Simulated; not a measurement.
# How long does r²SCAN take for B2C?

The system is a periodic cell of composition B2C. A run at the r²SCAN level (24 atoms, 6×6×6 k mesh) took 11 min, on 1 thread of an Intel Xeon at 2.7 GHz.

Cell: 24 atoms, space group P-1, edges of 5.517, 5.524 and 6.283 Å, angles of 73.2°, 81.1° and 89.8°, 7.54 Å³ per atom. Single points with forces, stress, bands on a path, DOS, populations and fields on a grid, run with an electronic-structure code. Settings: a 6×6×6 k mesh; no spin polarisation. Each run used 1 thread of an Intel Xeon at 2.7 GHz.
- PBE (plane waves to 420 eV with PAW): 7.3 min; no gap, pressure 0.0 GPa, largest force 0.012 eV/Å
- r²SCAN (plane waves to 500 eV with PAW): 11 min; no gap, pressure −1.8 GPa, largest force 0.198 eV/Å

No ratio is drawn from the two times, since the runs differ in settings.

The r²SCAN run was launched with `dft run input.yaml --threads 1 --pin off --max-ram 2560MiB --backend cpu --events-out ev --progress --plain --runs-dir out`.

Times are wall-clock times, each measured once on a shared host, where other jobs can slow it. The program was a development build of December 2026, and later builds may differ in speed. The results hold for the settings shown, and need not be converged.
